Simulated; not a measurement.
# CAuClO: results and run times by method

CAuClO has 4 atoms, and is taken here with a charge of +1 and with spin multiplicity 2. A run at the CCSD(T)/def2-TZVPP level (160 basis functions) needed 2.2 min, on 4 threads of an Intel Xeon Platinum 8581C (Emerald Rapids), building on an earlier run. Every run below took under five minutes.

Neighbour distances: Au–Cl 2.23 Å, Au–C 1.88 Å, C–O 1.14 Å. Single points, computed with an electronic-structure code. Settings: unrestricted; no search from other starts; core potential; started from an earlier run. Hardware for each run: 4 threads of an Intel Xeon Platinum 8581C (Emerald Rapids).
- PBE-D4 (def2-TZVP, 139 functions): 8.5 s; energy −708.75743 hartree
- r²SCAN-D4 (def2-TZVP, 139 functions): 15 s; energy −708.99021 hartree
- PBE0-D4 (def2-TZVP, 139 functions): 7.5 s; energy −708.73361 hartree
- CCSD(T) (def2-TZVPP, 160 functions; 7 frozen orbitals): 2.2 min; energy −707.97912 hartree, correlation energy −1.17004 hartree

No ratio to PBE-D4/def2-TZVP is drawn for r²SCAN-D4/def2-TZVP, PBE0-D4/def2-TZVP or CCSD(T)/def2-TZVPP, because of different settings or a start from an earlier run.

The CCSD(T)/def2-TZVPP run was launched with `dft run in.yaml --threads 4 --pin off --events-out ev --progress --plain --max-ram 3916MiB`.

Times are wall-clock times, each measured once on a shared host, where other jobs can slow it. The times of the program are those of a development build of December 2026. Results belong to these settings; their convergence is not shown here.
